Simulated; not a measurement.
# Zn6SeO5: results and run times by method

The system is a crystal of composition Zn6SeO5. A relaxation of cell and atoms at the r²SCAN level (12 atoms, 6×6×6 k mesh) needed 8.6 min, on 2 threads of an Intel Xeon at 2.5 GHz (Skylake/Cascade Lake). Every run below took under ten minutes.

Starting cell: 12 atoms, space group P31m, edges of 5.439, 5.824 and 5.824 Å, angles of 120°, 90° and 90°, 13.31 Å³ per atom. Relaxation of cell and atoms, run with an electronic-structure code. Settings: plane waves to 500 eV with PAW; a 6×6×6 k mesh; no spin polarisation. r²SCAN took 8.6 min on 2 threads of an Intel Xeon at 2.5 GHz (Skylake/Cascade Lake). Result: relaxed volume 13.20 Å³/atom, gap 1.27 eV.

Starting cell: 12 atoms, space group P31m, edges of 5.519, 5.902 and 5.902 Å, angles of 120°, 90° and 90°, 13.87 Å³ per atom. Relaxation of cell and atoms, run with an electronic-structure code. Settings: plane waves to 420 eV with PAW; a 6×6×6 k mesh; no spin polarisation. PBE took 2.9 min on 2 threads of an AMD EPYC 7R43 (Zen 3). Result: relaxed volume 13.76 Å³/atom, gap 0.71 eV.

The r²SCAN run was launched with `dft run input.yaml --threads 2 --pin off --max-ram 5120MiB --backend cpu --events-out ev --progress --plain --runs-dir out`.

Each time is the wall time of a single run on a host shared with other jobs, which makes it rough. The times of the program are those of a development build of December 2026. Gaps are read on the k mesh, which can miss the band edges. The results hold for the settings shown, and need not be converged.
